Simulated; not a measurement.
C24H8CoN16: results and run times by method

C24H8CoN16 has 49 atoms, and is taken here with a charge of +1 and with spin multiplicity 3, which need not be its ground state. A run at the PBE0-D4/def2-TZVP level (1333 basis functions) finished in 74 s, on one NVIDIA H100 GPU and 4 threads of an AMD EPYC 7R13 (Zen 3). Every run below took under five minutes.

Neighbour distances: Co–N 1.93 Å, C–N 1.32 to 1.39 Å, C–C 1.41 to 1.46 Å, C–H 1.10 Å. Single points, run with an electronic-structure code. Settings: def2-TZVP (1333 functions); unrestricted; no search from other starts; density fitting. Hardware for each run: one NVIDIA H100 GPU and 4 threads of an AMD EPYC 7R13 (Zen 3).

Method     Energy (hartree)  Wall time  Notes
PBE-D4     −3176.51580       30 s       started from an earlier run
r²SCAN-D4  −3177.78018       27 s       started from an earlier run
PBE0-D4    −3176.48379       74 s

No ratio to PBE-D4 is drawn for r²SCAN-D4 or PBE0-D4, because of different settings or a start from an earlier run.

The PBE0-D4 run was launched with:
    dft run in.yaml --threads 4 --pin off --events-out ev --progress --plain --max-ram 46080MiB --backend cuda --devices 0, --max-vram 37GiB

Times are wall-clock times, each measured once on a shared host, where other jobs can slow it. Other jobs may have used the GPU too. The times of the program are those of a development build of December 2026. Results belong to these settings; their convergence is not shown here.
